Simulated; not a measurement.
# Timings for BSiH3O: PBE, CCSD(T) and more

BSiH3O has 6 atoms, and is taken here as neutral and with spin multiplicity 1. A run at the CCSD(T)/def2-TZVPP level (146 basis functions) took 15 s, on 2 threads of an Arm Neoverse V1. Every run below took under a minute.

Neighbour distances include: Si–O 1.65 Å, B–Si 1.84 Å, Si–H 1.48 Å, O–H 0.96 Å. Single points, computed with an electronic-structure code. Settings: def2-TZVPP (146 functions). Each run used 2 threads of an Arm Neoverse V1.

| Method | Energy (hartree) | Correlation energy (hartree) | HOMO–LUMO gap (eV) | Wall time | Notes |
| --- | --- | --- | --- | --- | --- |
| PBE-D4 | −391.06433 | – | – | 1.4 s |  |
| r²SCAN-D4 | −391.25218 | – | – | 3.0 s |  |
| B3LYP-D4 | −391.37111 | – | – | 1.8 s |  |
| PBE0-D4 | −391.09527 | – | 2.77 | 1.7 s |  |
| ωB97M-V | −391.27490 | – | – | 7.0 s |  |
| CCSD(T) | −390.69185 | −0.49461 | – | 15 s | 7 frozen orbitals |

At the same numerical settings on the same kind of machine, r²SCAN-D4 took about 2.0 times as long as PBE-D4, ωB97M-V about 4.8 times and CCSD(T) about 10 times.

The CCSD(T) run was launched with `dft run in.yaml --threads 2 --pin off --events-out ev --progress --plain --max-ram 4352MiB`.

Times are wall-clock times, each measured once on a shared host, where other jobs can slow it. The program was a development build of December 2026, and later builds may differ in speed. Unless noted, its times include a search for a lower state from other starts. The results hold for the settings shown, and need not be converged.
